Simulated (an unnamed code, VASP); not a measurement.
CuAl2S4 at 2 levels of theory: results, times and hardware

The system is a crystal of composition CuAl2S4. A run at the r²SCAN level (7 atoms, 4×4×4 k mesh) took 24 s in the unnamed code, on 1 thread of an Arm Neoverse V2.

Cell: 7 atoms, space group I-4, edges of 5.361, 5.361 and 6.252 Å, angles of 64.6°, 64.6° and 90°, 20.41 Å³ per atom. Single point with forces, stress and fields on a grid, computed with the unnamed code. Settings: plane waves to 500 eV with PAW; a 4×4×4 k mesh; no spin polarisation. r²SCAN took 24 s on 1 thread of an Arm Neoverse V2. Result: no gap, pressure −1.1 GPa, largest force 0.330 eV/Å.

Another cell: 7 atoms, space group I-4, edges of 5.291, 5.291 and 6.202 Å, angles of 64.7°, 64.7° and 90°, 19.78 Å³ per atom. Single point with forces, stress and fields on a grid, computed with VASP 6.6.1. Settings: plane waves to 600 eV with PAW (Al, Cu, S); a 4×4×4 k mesh; no spin polarisation; PBE with 1 MPI rank on an AMD EPYC (Zen 3). Result: no gap, pressure 3.3 GPa, largest force 1.341 eV/Å.

The forces show that the atoms are well away from equilibrium.

The r²SCAN run was launched with:
    dft run input.yaml --threads 1 --pin off --max-ram 2560MiB --backend cpu --events-out ev --progress --plain --runs-dir out

Each time is the wall time of a single run on a host shared with other jobs, which makes it rough. The unnamed code was a development build of December 2026, and later builds may differ in speed. Results belong to these settings; their convergence is not shown here.
